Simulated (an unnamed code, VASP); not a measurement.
# OsSbSe at 2 levels of theory: results, times and hardware

The system is a crystal of composition OsSbSe. A relaxation of cell and atoms at the r²SCAN+rVV10 level (6 atoms, 8×6×2 k mesh) needed 2.7 min in the unnamed code, on 2 threads of an AMD EPYC 7R13 (Zen 3).

Starting cell: 6 atoms, space group Pmmn, edges of 2.855, 3.744 and 12.064 Å, angles of 90°, 21.49 Å³ per atom. Relaxation of cell and atoms, computed with the unnamed code. Further output: fields on a grid. Settings: plane waves to 500 eV with PAW; an 8×6×2 k mesh; no spin polarisation. r²SCAN+rVV10 took 2.7 min on 2 threads of an AMD EPYC 7R13 (Zen 3). Result: relaxed volume 22.89 Å³/atom, no gap.

The cell is the same as at the start above. Single point with forces and stress, run with VASP 6.6.1. Settings: plane waves to 600 eV with PAW (Os, Sb, Se); a 6×6×4 k mesh; no spin polarisation; PBEsol with 1 MPI rank on an Intel Xeon. Result: no gap, pressure 0.1 GPa, largest force 0.018 eV/Å.

The r²SCAN+rVV10 run was launched with `dft run input.yaml --threads 2 --pin off --max-ram 20275MiB --backend cpu --events-out ev --progress --plain --runs-dir out`.

Each time is the wall time of a single run on a shared host, where other jobs can slow it. The unnamed code was a development build of December 2026, and later builds may differ in speed. The results hold for the settings shown, and need not be converged.
